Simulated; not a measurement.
# The cost of calculations on SiNH4OBrF

SiNH4OBrF (SMILES [NH3+][Si](O)(F)Br) has 9 atoms, and is taken here with a charge of +1 and with spin multiplicity 1. A run at the CCSD(T)/def2-SVP level (112 basis functions) took 29 s, on 2 threads of an Intel Xeon Platinum 8259CL (Cascade Lake).

Neighbour distances include: Si–Br 2.16 Å, Si–F 1.60 Å, Si–O 1.61 Å, Si–N 1.89 Å. Single points, run with an electronic-structure code. Each run used 2 threads of an Intel Xeon Platinum 8259CL (Cascade Lake).

| Method | Basis | Energy (hartree) | Correlation energy (hartree) | HOMO–LUMO gap (eV) | Wall time | Notes |
| --- | --- | --- | --- | --- | --- | --- |
| PBE0 | def2-TZVPD (253 functions) | −3095.27956 | – | 8.39 | 21 s | also forces |
| MP2 | def2-TZVPP (239 functions) | −3093.61236 | −1.08958 | – | 15 s | 17 frozen orbitals |
| CCSD(T) | def2-SVP (112 functions) | −3092.70366 | −0.90837 | – | 29 s | 17 frozen orbitals |

No ratio to PBE0/def2-TZVPD is drawn for MP2/def2-TZVPP or CCSD(T)/def2-SVP, since the runs differ in settings.

Another geometry was used too. Neighbour distances include: Si–Br 2.15 Å, Si–F 1.58 Å, Si–O 1.58 Å, Si–N 1.88 Å. Single point, computed with an electronic-structure code. Settings: def2-SVP (112 functions); no search from other starts. r²SCAN-D4 took 2.0 s on 2 threads of an Intel Xeon Platinum 8259CL (Cascade Lake). Result: energy −3095.08270 hartree.

The CCSD(T)/def2-SVP run was launched with `dft run input.yaml --threads 2 --pin off --max-ram 4350MiB --events-out events.jsonl --progress --plain --runs-dir runs`.

Times are wall-clock times, each measured once on a shared host, where other jobs can slow it. The times of the program are those of a development build of December 2026. Unless noted, its times include a search for a lower state from other starts. Results belong to these settings; their convergence is not shown here.
